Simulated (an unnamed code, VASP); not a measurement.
# Se at 7 levels of theory: results, times and hardware

The system is a crystal of composition Se. A run at the G₀W₀@PBE level (3 atoms, 12×12×6 k mesh) finished in 6.1 min in the unnamed code, on one NVIDIA H100 GPU and 4 threads of an AMD EPYC 7R13 (Zen 3).

Cell: 3 atoms, space group P3_121, edges of 4.293, 4.293 and 5.041 Å, angles of 90°, 90° and 120°, 26.81 Å³ per atom. Single points, computed with the unnamed code. Settings: no spin polarisation.

| Method | Basis | k mesh | Gap (eV) | Pressure (GPa) | Largest force (eV/Å) | Wall time | Hardware | Notes |
| --- | --- | --- | --- | --- | --- | --- | --- | --- |
| PBE | PAW, 420 eV | 12×12×6 | 0.83 | 2.3 | 0.305 | 25 s | 2 threads, Arm Neoverse N1 | also forces, stress and bands on a path |
| r²SCAN | PAW, 500 eV | 12×12×6 | 1.06 | 0.8 | 0.043 | 44 s | 2 threads, Arm Neoverse N1 | also forces, stress and bands on a path |
| HSE06 | PAW, 420 eV | 6×6×4 | 1.56 | 0.1 | 0.243 | 4.2 min | 2 threads, Arm Neoverse N1 | also forces, stress, bands on a path and fields on a grid |
| PBE0 | PAW, 420 eV | 6×6×4 | 2.20 | 0.1 | 0.278 | 4.3 min | 2 threads, Arm Neoverse N1 | also forces, stress, bands on a path and fields on a grid |
| G₀W₀@HSE06 | PAW, 420 eV | 6×6×4 | 1.89 | – | – | 4.1 min | 1 × NVIDIA H100 + 4 threads, AMD EPYC 7R13 (Zen 3) | 596 empty bands; screening to 220 eV; contour deformation |
| G₀W₀@PBE | PAW, 420 eV | 12×12×6 | 1.42 | – | – | 6.1 min | 1 × NVIDIA H100 + 4 threads, AMD EPYC 7R13 (Zen 3) | 130 empty bands; screening to 80 eV; contour deformation |
| G₀W₀@r²SCAN | PAW, 500 eV | 6×6×4 | 1.64 | – | – | 2.7 min | 1 × NVIDIA H100 + 4 threads, AMD EPYC 7R13 (Zen 3) | 596 empty bands; screening to 220 eV; contour deformation |

No ratio to PBE is drawn for the higher levels, since the runs differ in hardware or settings. The 1.89 eV of G₀W₀@HSE06 is a quasiparticle gap; its starting point has 1.56 eV. A busy host probably lengthened the runs of G₀W₀@HSE06 and G₀W₀@r²SCAN.

Another cell: 3 atoms, space group P3_121, edges of 4.037, 4.037 and 5.123 Å, angles of 90°, 90° and 120°, 24.11 Å³ per atom. Single points with forces and stress, computed with VASP 6.6.1. Settings: no spin polarisation.

| Method | Basis | k mesh | Gap (eV) | Pressure (GPa) | Largest force (eV/Å) | Hardware | Notes |
| --- | --- | --- | --- | --- | --- | --- | --- |
| PBE | PAW (Se), 500 eV | 6×6×5 | 0.97 | 3.3 | 0.066 | 1 MPI rank, Intel Xeon Platinum 8481C (Sapphire Rapids) |  |
| r²SCAN | PAW (Se), 520 eV | 7×7×5 | 1.22 | 1.9 | 0.315 | 1 MPI rank, AMD EPYC 7R43 (Zen 3) | also fields on a grid |
| HSE06 | PAW (Se), 520 eV | 6×6×5 | 1.65 | 0.5 | 0.574 | 1 × NVIDIA H100 + 1 MPI rank, Intel Xeon Platinum 8481C (Sapphire Rapids) |  |

r²SCAN and HSE06 include a first step with PBE.

Starting cell: 3 atoms, space group P3_121, edges of 4.505, 4.505 and 4.979 Å, angles of 90°, 90° and 120°, 29.17 Å³ per atom. Relaxations of cell and atoms, run with VASP 6.6.1. Settings: plane waves to 600 eV with PAW (Se); a 9×9×6 k mesh; no spin polarisation. Hardware for each run: 1 MPI rank on an Intel Xeon Platinum 8488C (Sapphire Rapids).

| Method | Relaxed volume (Å³/atom) | Gap (eV) |
| --- | --- | --- |
| PBE | 29.80 | 1.03 |
| r²SCAN | 29.18 | 1.33 |

The cell relaxes to 29.18 Å³ per atom with r²SCAN, against 29.80 with PBE.

The r²SCAN (VASP, relaxation) run was launched with `mpirun -np 1 vasp_std > vasp.out`.

Each time is the wall time of a single run on a shared host, where other jobs can slow it. Other jobs may have used the GPU too. The times of the unnamed code are those of a development build of December 2026. Gaps are read on the k mesh, which can miss the band edges. The results hold for the settings shown, and need not be converged.
